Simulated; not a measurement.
# How long does CCSD(T) take for CHBrFSi?

CHBrFSi (SMILES [CH-]=[Si](F)Br) has 5 atoms, and is taken here with a charge of −1 and with spin multiplicity 1. A run at the CCSD(T)/def2-SVPD level (116 basis functions) finished in 16 s, on 2 threads of an Arm Neoverse V2. Every run below took under a minute.

Neighbour distances: Si–Br 2.40 Å, Si–F 1.67 Å, Si–C 1.69 Å, C–H 1.10 Å. Single points, computed with an electronic-structure code. Each one ran with 2 threads of an Arm Neoverse V2.
- MP2 (def2-TZVPPD, 199 functions; 16 frozen orbitals): 5.1 s; energy −3000.14573 hartree, correlation energy −0.83163 hartree
- CCSD(T) (def2-SVPD, 116 functions; 16 frozen orbitals): 16 s; energy −2999.46437 hartree, correlation energy −0.73293 hartree

No ratio is drawn from the two times, since the runs differ in settings.

Another geometry was used too. Neighbour distances: Si–Br 2.18 Å, Si–F 1.61 Å, Si–C 1.65 Å, C–H 1.08 Å. Single point, computed with an electronic-structure code. Settings: def2-TZVPD (186 functions); no search from other starts. PBE0 took 1.6 s on 1 thread of an AMD EPYC 9R45 (Zen 5). Result: energy −3001.73150 hartree.

Another geometry was used too. Neighbour distances: Si–Br 2.50 Å, Si–F 1.64 Å, Si–C 1.71 Å, C–H 1.10 Å. Single point, computed with an electronic-structure code. Settings: def2-SVPD (116 functions); no search from other starts. r²SCAN-D4 took 2.1 s on 2 threads of an Arm Neoverse V2. Result: energy −3001.64815 hartree.

The CCSD(T)/def2-SVPD run was launched with `dft run input.yaml --threads 2 --pin off --max-ram 4350MiB --events-out events.jsonl --progress --plain --runs-dir runs`.

Each time is the wall time of a single run on a host shared with other jobs, which makes it rough. The times of the program are those of a development build of December 2026. Unless noted, its times include a search for a lower state from other starts. Results belong to these settings; their convergence is not shown here.
